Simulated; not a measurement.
# The cost of calculations on CH7BO

CH7BO (SMILES C[BH2-][OH2+]) has 10 atoms, and is taken here as neutral and with spin multiplicity 3, which need not be its ground state. A run at the PBE0/def2-TZVPD level (177 basis functions) finished in 24 s, on 2 threads of an Arm Neoverse V1. Every run below took under a minute.

Neighbour distances include: B–O 1.70 Å, B–C 1.60 Å, O–H 0.97 Å, C–H 1.10 to 1.11 Å. Single point, computed with an electronic-structure code. Settings: def2-TZVPD (177 functions); unrestricted. PBE0 took 24 s on 2 threads of an Arm Neoverse V1. Result: energy −142.03152 hartree.

Another geometry was used too. Neighbour distances include: B–O 1.70 Å, B–C 1.62 Å, O–H 0.96 Å, C–H 1.09 Å. Single point, computed with an electronic-structure code. Settings: def2-SVP (77 functions); unrestricted; no search from other starts. r²SCAN-D4 took 2.6 s on 2 threads of an Arm Neoverse V1. Result: energy −141.92820 hartree.

The PBE0/def2-TZVPD run was launched with `dft run input.yaml --threads 2 --pin off --max-ram 5220MiB --events-out events.jsonl --progress --plain --runs-dir runs`.

Each time is the wall time of a single run on a shared host, where other jobs can slow it. The program was a development build of December 2026, and later builds may differ in speed. Unless noted, its times include a search for a lower state from other starts. Results belong to these settings; their convergence is not shown here.
